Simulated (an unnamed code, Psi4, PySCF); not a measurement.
# N2H4: results and run times by method

N2H4 has 6 atoms, and is taken here as neutral and with spin multiplicity 1. A run at the CCSDT(Q)/cc-pVTZ level (116 basis functions) took 8.5 s in the unnamed code, on one NVIDIA H100 GPU and 5 threads of an AMD EPYC 7R13 (Zen 3).

Neighbour distances: N–N 1.44 Å, N–H 1.02 Å. Single points, computed with the unnamed code.

| Method | Basis | Energy (hartree) | Correlation energy (hartree) | HOMO–LUMO gap (eV) | Wall time | Hardware | Notes |
| --- | --- | --- | --- | --- | --- | --- | --- |
| PBE | cc-pVQZ (230 functions) | −111.78837 | – | 5.62 | 1.1 s | 1 × NVIDIA H100 + 5 threads, AMD EPYC 7R13 (Zen 3) |  |
| r²SCAN | cc-pVQZ (230 functions) | −111.85557 | – | – | 1.1 s | 1 × NVIDIA H100 + 5 threads, AMD EPYC 7R13 (Zen 3) |  |
| HF | cc-pVQZ (230 functions) | −111.23262 | – | – | 2.1 s | 1 thread, AMD EPYC 7R13 (Zen 3) | unrestricted |
| HSE06 | cc-pVQZ (230 functions) | −111.78688 | – | – | 1.1 s | 1 × NVIDIA H100 + 5 threads, AMD EPYC 7R13 (Zen 3) |  |
| PBE0 | cc-pVQZ (230 functions) | −111.79277 | – | 7.99 | 1.1 s | 1 × NVIDIA H100 + 5 threads, AMD EPYC 7R13 (Zen 3) |  |
| ωB97M-V | cc-pVQZ (230 functions) | −111.87115 | – | 11.72 | 1.3 s | 1 × NVIDIA H100 + 5 threads, AMD EPYC 7R13 (Zen 3) |  |
| B2PLYP | cc-pVQZ (230 functions) | −111.84043 | – | – | 1.3 s | 1 × NVIDIA H100 + 5 threads, AMD EPYC 7R13 (Zen 3) | 2 frozen orbitals |
| RPA@PBE | cc-pVQZ (230 functions) | −111.97699 | −0.76358 | – | 1.5 s | 1 × NVIDIA H100 + 5 threads, AMD EPYC 7R13 (Zen 3) | 2 frozen orbitals |
| CCSD(T) | cc-pVQZ (230 functions) | −111.73583 | −0.50320 | – | 1.5 s | 1 × NVIDIA H100 + 5 threads, AMD EPYC 7R13 (Zen 3) | 2 frozen orbitals |
| BCCD(T) | cc-pVQZ (230 functions) | −111.73590 | −0.50327 | – | 1.7 s | 1 × NVIDIA H100 + 5 threads, AMD EPYC 7R13 (Zen 3) | 2 frozen orbitals |
| CCSDT(Q) | cc-pVTZ (116 functions) | −111.69956 | −0.47615 | – | 8.5 s | 1 × NVIDIA H100 + 5 threads, AMD EPYC 7R13 (Zen 3) | 2 frozen orbitals |
| CCSDTQ | cc-pVDZ (48 functions) | −111.57170 | −0.38581 | – | 15 s | 1 × NVIDIA H100 + 5 threads, AMD EPYC 7R13 (Zen 3) | 2 frozen orbitals |
| full CI | STO-3G (14 functions) | −109.86799 | – | – | 1.1 s | 1 thread, AMD EPYC 7R13 (Zen 3) | 2 frozen orbitals |

No ratio to PBE/cc-pVQZ is drawn for the higher levels, because of different hardware or settings or a GPU on a shared host.

Neighbour distances at the start: N–N 1.42 Å, N–H 1.01 Å. Geometry optimisations, run with the unnamed code.

| Method | Basis | Energy (hartree) | Correlation energy (hartree) | Dipole (D) | Wall time | Hardware | Notes |
| --- | --- | --- | --- | --- | --- | --- | --- |
| PBE-D4 | def2-TZVPP (118 functions) | −111.78452 | – | 1.96 | 14 s | 2 threads, Intel Xeon Platinum 8259CL (Cascade Lake) |  |
| r²SCAN-D4 | def2-TZVPP (118 functions) | −111.85103 | – | 2.00 | 14 s | 2 threads, Intel Xeon Platinum 8259CL (Cascade Lake) |  |
| B3LYP-D4 | def2-TZVPP (118 functions) | −111.92473 | – | 1.96 | 14 s | 2 threads, Intel Xeon Platinum 8259CL (Cascade Lake) |  |
| B2PLYP | def2-TZVPP (118 functions) | −111.82686 | – | – | 37 s | 2 threads, Intel Xeon Platinum 8259CL (Cascade Lake) | 2 frozen orbitals |
| MP2 | def2-TZVPP (118 functions) | −111.66859 | −0.43872 | – | 11 s | 2 threads, Arm Neoverse V1 | 2 frozen orbitals |
| CCSD(T) | cc-pV(T+d)Z | −111.69872 | −0.47505 | – | 4.4 min | 4 threads, Intel Xeon at 2.5 GHz (Skylake/Cascade Lake) | 2 frozen orbitals |

No ratio to PBE-D4/def2-TZVPP is drawn for the higher levels, because of different hardware or settings or possibly different numbers of steps.

Neighbour distances: N–N 1.42 Å, N–H 1.01 Å. Single points, computed with Psi4 1.11. Settings: cc-pVTZ (116 functions).

| Method | Energy (hartree) | Correlation energy (hartree) | HOMO–LUMO gap (eV) | Dipole (D) | Notes |
| --- | --- | --- | --- | --- | --- |
| revPBE | −111.87850 | – | 5.80 | 1.81 |  |
| TPSS | −111.92302 | – | 6.19 | 1.84 |  |
| HF | −111.22455 | – | 14.84 | 1.97 |  |
| ωB97M-V | −111.85927 | – | 12.14 | 1.88 |  |
| DSD-PBEP86 | −111.72433 | – | – | – | 2 frozen orbitals; density fitting for correlation |
| MP2 | −111.66378 | −0.43922 | – | – | 2 frozen orbitals |
| MP3 | −111.67995 | −0.45540 | – | – | 2 frozen orbitals |
| CCSD(T) | −111.69812 | −0.47356 | – | – | 2 frozen orbitals |

MP2 gives 93 % of the correlation energy of CCSD(T).

Another geometry was used too. Neighbour distances: N–N 1.40 Å, N–H 1.02 Å. Single points, computed with PySCF 2.14.0 (with in-house routines). Settings: ma-def2-TZVP (94 functions).

| Method | Energy (hartree) | Correlation energy (hartree) | HOMO–LUMO gap (eV) | Dipole (D) | Notes |
| --- | --- | --- | --- | --- | --- |
| PBE-D3(BJ) | −111.78324 | – | 5.14 | 1.86 | density fitting |
| r²SCAN-D3(BJ) | −111.84816 | – | 6.15 | 1.88 | density fitting |
| HF | −111.22640 | – | 12.85 | 1.95 | density fitting |
| B3LYP-D3(BJ) | −111.92324 | – | 6.79 | 1.89 | density fitting |
| MP2 | −111.65364 | −0.42721 | – | – | 2 frozen orbitals |
| CCSD(T) | −111.68817 | −0.46174 | – | – | 2 frozen orbitals |

No ratio to PBE-D3(BJ) is drawn for the higher levels, because of different hardware or settings or a very short run. MP2 gives 93 % of the correlation energy of CCSD(T).

The CCSDT(Q)/cc-pVTZ run was launched with `dft run in.yaml --threads 5 --pin off --events-out ev --progress --plain --max-ram 90624MiB --backend cuda --devices 0, --max-vram 75GiB`.

Times are wall-clock times, each measured once on a shared host, where other jobs can slow it. The times of the unnamed code are those of a development build of December 2026. Unless noted, its times include a search for a lower state from other starts. The results hold for the settings shown, and need not be converged.
